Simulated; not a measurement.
Timings for C6H6BN: HF and r²SCAN

C6H6BN (SMILES C#CC1=CBC=C1N) has 14 atoms, and is taken here as neutral and with spin multiplicity 1. A run at the r²SCAN-D4/def2-SVP level (142 basis functions) needed 3.3 s, on 2 threads of an Intel Xeon Platinum 8259CL (Cascade Lake).

Neighbour distances include: C–N 1.35 Å, C–C 1.20 to 1.51 Å, B–C 1.52 to 1.59 Å, N–H 1.00 to 1.01 Å. Single points, computed with an electronic-structure code. Hardware for each run: 2 threads of an Intel Xeon Platinum 8259CL (Cascade Lake).

Method     Basis                     Energy (hartree)  HOMO–LUMO gap (eV)  Wall time  Notes
r²SCAN-D4  def2-SVP (142 functions)  −311.32882        1.77                3.3 s      no search from other starts
HF         STO-3G (46 functions)     −305.87678        –                   0.49 s

No ratio is drawn from the two times, since the runs differ in settings.

The r²SCAN-D4/def2-SVP run was launched with:
    dft run input.yaml --threads 2 --pin off --max-ram 5220MiB --events-out events.jsonl --progress --plain --runs-dir runs

Each time is the wall time of a single run on a host shared with other jobs, which makes it rough. The times of the program are those of a development build of December 2026. Unless noted, its times include a search for a lower state from other starts. The results hold for the settings shown, and need not be converged.
